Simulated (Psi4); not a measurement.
How long does HSE06 take for C2H5S?

C2H5S (SMILES C[CH]S) has 8 atoms, and is taken here as neutral and with spin multiplicity 2. A run at the HSE06/aug-cc-pVDZ level (118 basis functions) took 2.3 min in Psi4, on 1 thread of an Intel Xeon Platinum 8259CL (Cascade Lake).

Neighbour distances: C–S 1.73 Å, C–C 1.48 Å, S–H 1.33 Å, C–H 1.08 to 1.10 Å. Single points, computed with Psi4 1.11. Settings: unrestricted. Hardware for each run: 1 thread of an Intel Xeon Platinum 8259CL (Cascade Lake).

Method  Basis                        Energy (hartree)  Dipole (D)  Wall time  Notes
HF      3-21G (41 functions)         −473.71365        1.60        2.3 s
B3LYP   6-31G* (56 functions)        −477.34802        1.09        29 s       also forces
HSE06   aug-cc-pVDZ (118 functions)  −477.15326        1.03        2.3 min
TPSSh   aug-cc-pVDZ (118 functions)  −477.39422        1.02        4.3 min    also forces

No ratio to HF/3-21G is drawn for B3LYP/6-31G*, HSE06/aug-cc-pVDZ or TPSSh/aug-cc-pVDZ, since the runs differ in settings.

The HSE06/aug-cc-pVDZ run was launched with:
    python job.py

Times are wall-clock times, each measured once on a shared host, where other jobs can slow it. Results belong to these settings; their convergence is not shown here.
